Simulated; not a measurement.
# Timings for CH5GeSi: HF and r²SCAN

CH5GeSi (SMILES [CH2]=[GeH][SiH2]) has 8 atoms, and is taken here as neutral and with spin multiplicity 2. A run at the r²SCAN-D4/def2-SVP level (89 basis functions) needed 2.8 s, on 2 threads of an Arm Neoverse V1. Every run below took under ten seconds.

Neighbour distances include: Ge–Si 2.30 Å, Ge–C 1.85 Å, Ge–H 1.54 Å, Si–H 1.47 Å. Single points, computed with an electronic-structure code. Settings: unrestricted. Hardware for each run: 2 threads of an Arm Neoverse V1.

| Method | Basis | Energy (hartree) | Wall time | Notes |
| --- | --- | --- | --- | --- |
| r²SCAN-D4 | def2-SVP (89 functions) | −2407.06743 | 2.8 s | no search from other starts |
| HF | STO-3G (37 functions) | −2377.58695 | 0.50 s |  |

No ratio is drawn from the two times, since the runs differ in settings. ⟨S²⟩ of the unrestricted determinant reaches 1.39, against 0.75 for a pure spin state.

The r²SCAN-D4/def2-SVP run was launched with `dft run input.yaml --threads 2 --pin off --max-ram 4350MiB --events-out events.jsonl --progress --plain --runs-dir runs`.

Times are wall-clock times, each measured once on a shared host, where other jobs can slow it. The times of the program are those of a development build of December 2026. Unless noted, its times include a search for a lower state from other starts. Results belong to these settings; their convergence is not shown here.
